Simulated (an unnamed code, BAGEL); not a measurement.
The cost of calculations on SiPH5O2

SiPH5O2 has 9 atoms, and is taken here with a charge of +1 and with spin multiplicity 2. A run at the PBE0/def2-TZVPD level (211 basis functions) finished in 20 s in the unnamed code, on 1 thread of an Intel Xeon at 2.7 GHz.

Neighbour distances include: Si–P 2.26 Å, Si–O 1.67 Å, P–H 1.43 Å, Si–H 1.49 Å. Single point, run with the unnamed code. Settings: def2-TZVPD (211 functions); unrestricted. PBE0 took 20 s on 1 thread of an Intel Xeon at 2.7 GHz. Result: energy −783.72712 hartree.

Another geometry was used too. Neighbour distances include: Si–P 2.24 Å, Si–O 1.62 to 1.63 Å, P–H 1.38 to 1.39 Å, Si–H 1.46 Å. Single point, computed with BAGEL 1.2.2. Settings: def2-SVP (89 functions); unrestricted; density fitting with qzvpp-jkfit. HF took 5.1 s on 1 thread of an Intel Xeon Platinum 8259CL (Cascade Lake). Result: energy −781.75493 hartree.

The PBE0/def2-TZVPD run was launched with:
    dft run input.yaml --threads 1 --pin off --max-ram 2610MiB --events-out events.jsonl --progress --plain --runs-dir runs

Each time is the wall time of a single run on a host shared with other jobs, which makes it rough. The times of the unnamed code are those of a development build of December 2026. Unless noted, its times include a search for a lower state from other starts. Results belong to these settings; their convergence is not shown here.
